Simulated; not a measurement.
# C4H10N2O at 3 levels of theory: results, times and hardware

C4H10N2O (SMILES NC1COC(N)C1) has 17 atoms, and is taken here as neutral and with spin multiplicity 1. A run at the CCSD(T)/def2-SVP level (148 basis functions) took 76 s, on 2 threads of an Arm Neoverse V2.

Neighbour distances include: C–O 1.42 to 1.45 Å, C–N 1.43 to 1.46 Å, C–C 1.53 to 1.54 Å, N–H 1.02 Å. Single points, run with an electronic-structure code. Hardware for each run: 2 threads of an Arm Neoverse V2.
- MP2 (def2-TZVPP, 357 functions; 7 frozen orbitals): 19 s; energy −342.51577 hartree, correlation energy −1.34148 hartree
- CCSD(T) (def2-SVP, 148 functions; 7 frozen orbitals): 76 s; energy −341.96261 hartree, correlation energy −1.17997 hartree

No cost ratio is given, since the runs differ in settings.

Another geometry was used too. Neighbour distances include: C–O 1.41 to 1.43 Å, C–N 1.44 Å, C–C 1.53 to 1.55 Å, N–H 1.01 to 1.02 Å. Single point, run with an electronic-structure code. Settings: def2-SVP (148 functions); no search from other starts. r²SCAN-D4 took 3.6 s on 2 threads of an Arm Neoverse V2. Result: energy −342.70805 hartree, HOMO–LUMO gap 6.79 eV.

The CCSD(T)/def2-SVP run was launched with `dft run input.yaml --threads 2 --pin off --max-ram 5220MiB --events-out events.jsonl --progress --plain --runs-dir runs`.

Times are wall-clock times, each measured once on a host shared with other jobs, which makes it rough. The program was a development build of December 2026, and later builds may differ in speed. Unless noted, its times include a search for a lower state from other starts. Results belong to these settings; their convergence is not shown here.
